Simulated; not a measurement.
# How long does CCSD(T) take for C2H7Si?

C2H7Si has 10 atoms, and is taken here with a charge of +1 and with spin multiplicity 1. A run at the CCSD(T)/def2-TZVPP level (202 basis functions) finished in 42 s, on 2 threads of an Arm Neoverse V2.

Neighbour distances: Si–C 1.68 to 2.20 Å, Si–H 1.47 Å, C–H 1.08 to 1.12 Å. Single points, computed with an electronic-structure code. Settings: def2-TZVPP (202 functions). Each run used 2 threads of an Arm Neoverse V2.

| Method | Energy (hartree) | Correlation energy (hartree) | HOMO–LUMO gap (eV) | Wall time | Notes |
| --- | --- | --- | --- | --- | --- |
| PBE-D4 | −369.31353 | – | – | 1.9 s |  |
| r²SCAN-D4 | −369.49577 | – | – | 4.0 s |  |
| B3LYP-D4 | −369.60994 | – | – | 2.2 s |  |
| PBE0-D4 | −369.35090 | – | 5.49 | 2.5 s |  |
| ωB97M-V | −369.49219 | – | – | 8.0 s |  |
| CCSD(T) | −368.94370 | −0.53650 | – | 42 s | 7 frozen orbitals |

On like hardware and at like settings, r²SCAN-D4 took about 2.1 times as long as PBE-D4, ωB97M-V about 4.2 times and CCSD(T) about 22 times.

The CCSD(T) run was launched with `dft run in.yaml --threads 2 --pin off --events-out ev --progress --plain --max-ram 4352MiB`.

Each time is the wall time of a single run on a shared host, where other jobs can slow it. The times of the program are those of a development build of December 2026. Unless noted, its times include a search for a lower state from other starts. Results belong to these settings; their convergence is not shown here.
